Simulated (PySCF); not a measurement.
# C5H7B2NO3: results and run times by method

C5H7B2NO3 (SMILES COc1cnbc(B(O)O)c1) has 18 atoms, and is taken here as neutral and with spin multiplicity 1. A run at the PBE0/def2-SVP level (189 basis functions) took 13 s in PySCF, on 1 thread of an AMD EPYC 9R45 (Zen 5). Every run below took under a minute.

Neighbour distances include: C–O 1.37 to 1.41 Å, C–N 1.33 Å, B–O 1.35 to 1.36 Å, C–C 1.39 to 1.41 Å. Single point, run with PySCF 2.14.0 (with in-house routines). Settings: def2-SVP (189 functions); density fitting. PBE0 took 13 s on 1 thread of an AMD EPYC 9R45 (Zen 5). Result: energy −523.96023 hartree, HOMO–LUMO gap 4.59 eV, dipole 1.89 D.

The geometry is the same as above. NMR calculation with field gradients and fields on a grid, computed with PySCF 2.14.0 (with in-house routines). Settings: 6-31G* (168 functions); density fitting. KT2 took 46 s on 1 thread of an AMD EPYC 9R45 (Zen 5). Result: mean C shielding 88.2 ppm, mean H shielding 27.64 ppm, HOMO–LUMO gap 2.50 eV.

Times are wall-clock times, each measured once on a shared host, where other jobs can slow it. Results belong to these settings; their convergence is not shown here.
